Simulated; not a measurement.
# What PBEsol and HSE06 cost for AuC63

The system is a supercell of composition AuC63. A run at the HSE06 level (64 atoms, 1×1×1 shifted k mesh) finished in 1.9 min, on 7 threads of an Arm Neoverse V2. Every run below took under five minutes.

Cell: 64 atoms, edges of 7.108 Å, angles of 90°, 5.61 Å³ per atom. Single point with forces, populations and analysis of states, computed with an electronic-structure code. Settings: plane waves to 420 eV with PAW; a 1×1×1 shifted k mesh; spin-polarised; symmetry off. HSE06 took 1.9 min on 7 threads of an Arm Neoverse V2. Result: largest force 0.307 eV/Å.

At one k point in this cell, the results of HSE06 may be off.

Starting cell: 64 atoms, edges of 7.108 Å, angles of 90°, 5.61 Å³ per atom. Its atoms' positions may differ from those above. Relaxation of the atoms, run with an electronic-structure code. Further output: populations. Settings: plane waves to 420 eV with PAW; a 1×1×1 shifted k mesh; spin-polarised; symmetry off. PBEsol took 35 s on 7 threads of an Arm Neoverse V2. Result: gap 0.25 eV, net moment 1.00 μB.

The HSE06 run was launched with `dft run in.yaml --threads 7 --pin off --max-ram 13300MiB --runs-dir r --events-out ev --progress --plain`.

Times are wall-clock times, each measured once on a shared host, where other jobs can slow it. The times of the program are those of a development build of December 2026. With spin, its times can include a search for a lower state. Gaps lie between the cell's highest filled and lowest empty level on the k mesh. The 1×1×1 mesh is coarse, and a denser one would cost more. Some runs may not have reached the lowest state. The results hold for the settings shown, and need not be converged.
